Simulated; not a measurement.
# Timings for SiClF: PBE, CCSD(T) and more

SiClF has 3 atoms, and is taken here with a charge of +1 and with spin multiplicity 2. A run at the CCSD(T)/def2-QZVPP level (197 basis functions) needed 62 s, on 4 threads of an Arm Neoverse N1. Every run below took under five minutes.

Neighbour distances: Si–Cl 2.04 Å, Si–F 1.60 Å. Single points, run with an electronic-structure code. Settings: unrestricted.

| Method | Basis | Energy (hartree) | Correlation energy (hartree) | Wall time | Hardware | Notes |
| --- | --- | --- | --- | --- | --- | --- |
| PBE | cc-pVDZ (50 functions) | −848.81502 | – | 1.4 s | 1 thread, Arm Neoverse V1 |  |
| B97M-V | cc-pVDZ (50 functions) | −849.01041 | – | 6.0 s | 1 thread, Arm Neoverse V1 |  |
| r²SCAN | cc-pVDZ (50 functions) | −849.14273 | – | 3.3 s | 1 thread, Arm Neoverse V1 |  |
| HF | cc-pVDZ (50 functions) | −847.60390 | – | 0.51 s | 1 thread, Arm Neoverse V1 |  |
| B3LYP | cc-pVDZ (50 functions) | −849.26865 | – | 2.0 s | 1 thread, Arm Neoverse V1 |  |
| PBE0 | cc-pVDZ (50 functions) | −848.87006 | – | 2.0 s | 1 thread, Arm Neoverse V1 |  |
| ωB97M-V | cc-pVDZ (50 functions) | −849.17978 | – | 9.0 s | 1 thread, Arm Neoverse V1 |  |
| B2PLYP | cc-pVDZ (50 functions) | −848.90278 | – | 3.0 s | 1 thread, Arm Neoverse V1 | 11 frozen orbitals |
| RPA@PBE | cc-pVDZ (50 functions) | −848.17465 | −0.60851 | 2.0 s | 1 thread, Arm Neoverse V1 | 11 frozen orbitals |
| CCSD | cc-pVDZ (50 functions) | −848.00458 | −0.40068 | 3.1 s | 1 thread, Arm Neoverse V1 | 11 frozen orbitals |
| CCSD(T) | cc-pVDZ (50 functions) | −848.01539 | −0.41149 | 4.0 s | 1 thread, Arm Neoverse V1 | 11 frozen orbitals |
| CCSD(T) | def2-TZVPP (115 functions) | −848.23007 | −0.54816 | 8.5 s | 1 × NVIDIA H100 + 2 threads, AMD EPYC 7R13 (Zen 3) | 11 frozen orbitals |
| CCSD(T) | def2-QZVPP (197 functions) | −848.30480 | −0.59620 | 62 s | 4 threads, Arm Neoverse N1 | 11 frozen orbitals |
| CCSDT(Q) | cc-pVDZ (50 functions) | −848.01768 | −0.41377 | 68 s | 1 thread, Arm Neoverse V1 | 11 frozen orbitals |

No ratio to PBE/cc-pVDZ is drawn for the higher levels, because of different hardware or settings or searches for a lower state. CCSDT(Q)/cc-pVDZ lies 2.29 millihartree below CCSD(T)/cc-pVDZ. A busy host probably lengthened the run of CCSD(T)/def2-TZVPP.

The CCSD(T)/def2-QZVPP run was launched with `dft run in.yaml --threads 4 --pin off --events-out ev --progress --plain --max-ram 9574MiB`.

Times are wall-clock times, each measured once on a host shared with other jobs, which makes it rough. Other jobs may have used the GPU too. The times of the program are those of a development build of December 2026. Unless noted, its times include a search for a lower state from other starts. Results belong to these settings; their convergence is not shown here.
